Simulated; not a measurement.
What PBE and CCSDT(Q) cost for GaSiHO

GaSiHO has 4 atoms, and is taken here as neutral and with spin multiplicity 5, which need not be its ground state. A run at the CCSDT(Q)/cc-pVDZ level (64 basis functions) needed 3.7 min, on 1 thread of an Arm Neoverse V1. Every run below took under five minutes.

Neighbour distances: Ga–O 1.82 Å, Si–O 1.63 Å, Si–H 1.50 Å. Single points, computed with an electronic-structure code. Settings: unrestricted. Each run used 1 thread of an Arm Neoverse V1.

Method    Basis                   Energy (hartree)  Correlation energy (hartree)  Dipole (D)  Wall time  Notes
LDA       cc-pVDZ (64 functions)  −2285.22359       –                             –           3.1 s
PBE       cc-pVDZ (64 functions)  −2289.44584       –                             –           8.5 s
r²SCAN    cc-pVDZ (64 functions)  −2289.89714       –                             0.29        16 s       also forces
HF        cc-pVDZ (64 functions)  −2287.48442       –                             –           6.0 s
B3LYP     cc-pVDZ (64 functions)  −2290.02719       –                             –           9.0 s
PBE0      cc-pVDZ (64 functions)  −2289.51091       –                             0.87        15 s       also forces
ωB97M-V   cc-pVDZ (64 functions)  −2289.81076       –                             1.43        54 s       also forces
B2PLYP    cc-pVDZ (64 functions)  −2289.36105       –                             –           13 s       20 frozen orbitals
MP2       6-31G* (71 functions)   −2287.47438       −0.25835                      –           10 s       20 frozen orbitals; also forces
RPA@PBE   cc-pVDZ (64 functions)  −2287.90847       −0.48191                      –           12 s       20 frozen orbitals
CCSD(T)   cc-pVDZ (64 functions)  −2287.78110       −0.29667                      –           48 s       20 frozen orbitals; also forces
CCSDT(Q)  cc-pVDZ (64 functions)  −2287.78321       −0.29877                      –           3.7 min    20 frozen orbitals

No ratio to PBE/cc-pVDZ is drawn for the higher levels, because of different settings or searches for a lower state. CCSDT(Q)/cc-pVDZ lies 2.11 millihartree below CCSD(T)/cc-pVDZ.

The CCSDT(Q)/cc-pVDZ run was launched with:
    dft run in.yaml --threads 1 --pin off --events-out ev --progress --plain --max-ram 2393MiB

Times are wall-clock times, each measured once on a host shared with other jobs, which makes it rough. The program was a development build of December 2026, and later builds may differ in speed. Unless noted, its times include a search for a lower state from other starts. Results belong to these settings; their convergence is not shown here.
